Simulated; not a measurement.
Timings for C2H4BClO: RPBE and r²SCAN50

C2H4BClO has 9 atoms, and is taken here with a charge of +1 and with spin multiplicity 2. A run at the r²SCAN50/def2-SVPD level (142 basis functions) took 18 s, on 2 threads of an Arm Neoverse V1. Every run below took under a minute.

Neighbour distances include: C–Cl 1.76 Å, B–O 1.33 Å, C–C 1.56 Å, B–C 1.52 to 1.53 Å. Single points, computed with an electronic-structure code. Each one ran with 2 threads of an Arm Neoverse V1.

Method    Basis                        Energy (hartree)  Wall time  Notes
RPBE      aug-pcseg-2 (326 functions)  −638.62082        33 s       restricted open-shell
r²SCAN50  def2-SVPD (142 functions)    −638.10542        18 s       unrestricted

No ratio is drawn from the two times, since the runs differ in settings.

The r²SCAN50/def2-SVPD run was launched with:
    dft run in.yaml --threads 2 --pin off --events-out ev --progress --plain --max-ram 4352MiB

Times are wall-clock times, each measured once on a host shared with other jobs, which makes it rough. The times of the program are those of a development build of December 2026. Unless noted, its times include a search for a lower state from other starts. Results belong to these settings; their convergence is not shown here.
